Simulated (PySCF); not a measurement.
# C6H10OSi2: results and run times by method

C6H10OSi2 (SMILES C#CC1C=CC[SiH]1O[SiH3]) has 19 atoms, and is taken here as neutral and with spin multiplicity 1. An NMR calculation at the PBE0/pcSseg-1 level (217 basis functions) took 41 s in PySCF, on 1 thread of an Intel Xeon Platinum 8488C (Sapphire Rapids). Every run below took under a minute.

Neighbour distances include: Si–O 1.65 to 1.66 Å, Si–C 1.88 to 1.92 Å, C–C 1.21 to 1.52 Å, Si–H 1.49 Å. NMR calculations, computed with PySCF 2.14.0 (with in-house routines). Settings: pcSseg-1 (217 functions); density fitting. Each run used 1 thread of an Intel Xeon Platinum 8488C (Sapphire Rapids).
- PBE0 (continuum solvent, dimethylsulfoxide): 41 s; mean C shielding 102.2 ppm, mean H shielding 27.10 ppm, HOMO–LUMO gap 7.29 eV
- mPW1PW91: 40 s; mean C shielding 101.9 ppm, mean H shielding 27.31 ppm, HOMO–LUMO gap 7.23 eV

No cost ratio is given, since the runs differ in settings.

Each time is the wall time of a single run on a host shared with other jobs, which makes it rough. Results belong to these settings; their convergence is not shown here.
